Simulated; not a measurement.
# The cost of calculations on CH7BSi

CH7BSi has 10 atoms, and is taken here as neutral and with spin multiplicity 1. A run at the CCSD(T)/def2-TZVPP level (202 basis functions) took 47 s, on 2 threads of an Arm Neoverse V2. Every run below took under a minute.

Neighbour distances include: Si–C 1.87 Å, B–Si 1.82 Å, Si–H 1.48 Å, C–H 1.09 Å. No bond of normal length joins CH5BSi and H2, which come within 3.00 Å. Single points, run with an electronic-structure code. Settings: def2-TZVPP (202 functions). Each run used 2 threads of an Arm Neoverse V2.
- PBE-D4: 2.1 s; energy −356.29418 hartree
- r²SCAN-D4: 3.3 s; energy −356.47596 hartree
- B3LYP-D4: 2.4 s; energy −356.59843 hartree
- PBE0-D4: 2.4 s; energy −356.33752 hartree, HOMO–LUMO gap 2.91 eV
- ωB97M-V: 8.0 s; energy −356.47103 hartree
- CCSD(T) (7 frozen orbitals): 47 s; energy −355.94056 hartree, correlation energy −0.49027 hartree

With matching settings and hardware, r²SCAN-D4 took about 1.5 times as long as PBE-D4, ωB97M-V about 3.7 times and CCSD(T) about 22 times.

The CCSD(T) run was launched with `dft run in.yaml --threads 2 --pin off --events-out ev --progress --plain --max-ram 4352MiB`.

Times are wall-clock times, each measured once on a host shared with other jobs, which makes it rough. The times of the program are those of a development build of December 2026. Unless noted, its times include a search for a lower state from other starts. The results hold for the settings shown, and need not be converged.
